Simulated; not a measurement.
# How long does CCSD(T) take for C2H5O?

C2H5O has 8 atoms, and is taken here with a charge of −1 and with spin multiplicity 1. A run at the CCSD(T)/def2-TZVPPD level (199 basis functions) needed 21 s, on 2 threads of an Intel Xeon 6975P-C (Granite Rapids). Every run below took under a minute.

Neighbour distances: C–O 1.48 Å, C–C 1.47 Å, O–H 0.97 Å, C–H 1.09 to 1.10 Å. Single points, run with an electronic-structure code. Settings: def2-TZVPPD (199 functions). Each one ran with 2 threads of an Intel Xeon 6975P-C (Granite Rapids).

| Method | Energy (hartree) | Correlation energy (hartree) | HOMO–LUMO gap (eV) | Wall time | Notes |
| --- | --- | --- | --- | --- | --- |
| PBE-D4 | −154.27039 | – | – | 1.1 s |  |
| r²SCAN-D4 | −154.36317 | – | – | 1.9 s |  |
| B3LYP-D4 | −154.46966 | – | – | 1.5 s |  |
| PBE0-D4 | −154.27470 | – | 3.47 | 1.4 s |  |
| ωB97M-V | −154.38119 | – | – | 3.9 s |  |
| CCSD(T) | −154.14973 | −0.67445 | – | 21 s | 3 frozen orbitals |

On like hardware and at like settings, r²SCAN-D4 took about 1.7 times as long as PBE-D4, ωB97M-V about 3.6 times and CCSD(T) about 19 times. The highest filled level lies above zero in at least one run, where the extra charge is then held only by the finite basis.

The CCSD(T) run was launched with `dft run in.yaml --threads 2 --pin off --events-out ev --progress --plain --max-ram 4352MiB`.

Times are wall-clock times, each measured once on a host shared with other jobs, which makes it rough. The times of the program are those of a development build of December 2026. Unless noted, its times include a search for a lower state from other starts. The results hold for the settings shown, and need not be converged.
